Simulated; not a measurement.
# What PBE and CCSDT(Q) cost for CHGaP

CHGaP has 4 atoms, and is taken here as neutral and with spin multiplicity 2. A run at the CCSDT(Q)/cc-pVDZ level (64 basis functions) took 8.1 min, on 1 thread of an Arm Neoverse V1. Every run below took under ten minutes.

Neighbour distances: Ga–P 2.13 Å, Ga–C 1.85 Å, C–H 1.08 Å. Single points, computed with an electronic-structure code. Settings: cc-pVDZ (64 functions). Each run used 1 thread of an Arm Neoverse V1.

| Method | Energy (hartree) | Correlation energy (hartree) | Wall time | Notes |
| --- | --- | --- | --- | --- |
| PBE | −2304.21231 | – | 25 s | unrestricted |
| r²SCAN | −2304.65486 | – | 82 s | unrestricted |
| HF | −2302.28472 | – | 25 s | unrestricted |
| B3LYP | −2304.77713 | – | 29 s | unrestricted |
| HSE06 | −2304.27248 | – | 46 s | unrestricted |
| PBE0 | −2304.28160 | – | 31 s | unrestricted |
| PBE-QIDH | −2303.76209 | – | 56 s | 20 frozen orbitals; unrestricted |
| MP2 | −2302.48500 | −0.27294 | 33 s | 15 frozen orbitals; restricted open-shell |
| RPA@PBE | −2302.68053 | −0.46198 | 38 s | 20 frozen orbitals; unrestricted |
| SC-NEVPT2(9,9) | −2302.52331 | – | 46 s | frozen core; restricted open-shell |
| CCSD(T) | −2302.55999 | −0.27528 | 1.7 min | 20 frozen orbitals; unrestricted |
| CCSDT(Q) | −2302.56560 | −0.28087 | 8.1 min | 20 frozen orbitals; unrestricted |

No ratio to PBE is drawn for the higher levels, because of different settings or searches for a lower state. ⟨S²⟩ of the unrestricted determinant reaches 1.77, against 0.75 for a pure spin state. CCSDT(Q) lies 5.61 millihartree below CCSD(T). The T1 diagnostic reaches 0.052, so coupled cluster is less dependable here than usual.

The CCSDT(Q) run was launched with `dft run in.yaml --threads 1 --pin off --events-out ev --progress --plain --max-ram 2393MiB`.

Each time is the wall time of a single run on a host shared with other jobs, which makes it rough. The program was a development build of December 2026, and later builds may differ in speed. Unless noted, its times include a search for a lower state from other starts. The results hold for the settings shown, and need not be converged.
